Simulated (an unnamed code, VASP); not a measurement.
# Timings for CrAs: PBE and r²SCAN

The system is a crystal of composition CrAs. A run at the r²SCAN level (2 atoms, 8×8×8 k mesh) finished in 1.9 min in VASP, with 1 MPI rank on an Intel Xeon Platinum 8488C (Sapphire Rapids).

Starting cell: 4 atoms, space group P6_3/mmc, edges of 3.625, 3.625 and 5.922 Å, angles of 90°, 90° and 120°, 16.85 Å³ per atom. Relaxation of cell and atoms, computed with the unnamed code. Further output: populations. Settings: plane waves to 420 eV with PAW; a 12×12×6 k mesh; spin-polarised; PBE. Result: relaxed volume 17.32 Å³/atom, no gap, net moment 6.29 μB.

Another cell: 2 atoms, space group Fm-3m, edges of 3.679 Å, angles of 60°, 17.61 Å³ per atom. Single point with populations and fields on a grid, run with VASP 6.6.1. Settings: plane waves to 520 eV with PAW (As, Cr_pv); an 8×8×8 k mesh; spin-polarised. r²SCAN took 1.9 min with 1 MPI rank on an Intel Xeon Platinum 8488C (Sapphire Rapids). Result: no gap, pressure −3.0 GPa, net moment 3.03 μB.

The time of r²SCAN includes a first step with PBE, which took 22 s.

Each step of the r²SCAN run was launched with `mpirun -np 1 vasp_std > vasp.out`.

Times are wall-clock times, each measured once on a host shared with other jobs, which makes it rough. The unnamed code was a development build of December 2026. Some runs may not have reached the lowest state. The results hold for the settings shown, and need not be converged.
